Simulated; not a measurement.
# What HF and r²SCAN cost for C3H4BeO

C3H4BeO has 9 atoms, and is taken here as neutral and with spin multiplicity 1. A run at the r²SCAN-D4/def2-SVP level (85 basis functions) took 2.2 s, on 1 thread of an Arm Neoverse V1. Every run below took under ten seconds.

Neighbour distances include: C–O 1.27 Å, C–C 1.28 to 1.60 Å, Be–O 1.53 Å, Be–C 1.84 to 2.09 Å. Single points, computed with an electronic-structure code. Each one ran with 1 thread of an Arm Neoverse V1.

| Method | Basis | Energy (hartree) | Wall time | Notes |
| --- | --- | --- | --- | --- |
| r²SCAN-D4 | def2-SVP (85 functions) | −206.34308 | 2.2 s | no search from other starts |
| HF | STO-3G (29 functions) | −202.72483 | 0.18 s |  |

No cost ratio is given, since the runs differ in settings.

The r²SCAN-D4/def2-SVP run was launched with `dft run input.yaml --threads 1 --pin off --max-ram 2610MiB --events-out events.jsonl --progress --plain --runs-dir runs`.

Times are wall-clock times, each measured once on a shared host, where other jobs can slow it. The program was a development build of December 2026, and later builds may differ in speed. Unless noted, its times include a search for a lower state from other starts. The results hold for the settings shown, and need not be converged.
